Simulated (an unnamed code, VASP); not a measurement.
# Timings for In11Sn6Sb11: HSE06

The system is an interface cell of composition In11Sn6Sb11. A run at the HSE06 level (28 atoms, 4×3×1 k mesh) needed 76 s in the unnamed code, on one NVIDIA H100 GPU and 4 threads of an AMD EPYC 7R13 (Zen 3).

Cell: 28 atoms, edges of 4.610, 6.520 and 32.351 Å, angles of 90°. Single point with forces, populations and analysis of states, computed with the unnamed code. Settings: plane waves to 420 eV with PAW; a 4×3×1 k mesh; no spin polarisation. HSE06 took 76 s on one NVIDIA H100 GPU and 4 threads of an AMD EPYC 7R13 (Zen 3). Result: gap 0.03 eV, largest force 0.097 eV/Å.

The cell is the same as above. Single point with forces and stress, run with VASP 6.6.1. Settings: plane waves to 400 eV with PAW (In_d, Sb, Sn_d); a 6×4×1 k mesh; no spin polarisation; PBEsol with 1 MPI rank on an Intel Xeon. Result: gap 0.11 eV, largest force 0.024 eV/Å.

The HSE06 run was launched with `dft run in.yaml --threads 4 --pin off --max-ram 42750MiB --runs-dir r --events-out ev --progress --plain --backend cuda --devices 0, --max-vram 37GiB`.

Each time is the wall time of a single run on a host shared with other jobs, which makes it rough. Other jobs may have used the GPU too. The times of the unnamed code are those of a development build of December 2026. Gaps lie between the cell's highest filled and lowest empty level on the k mesh. The results hold for the settings shown, and need not be converged.
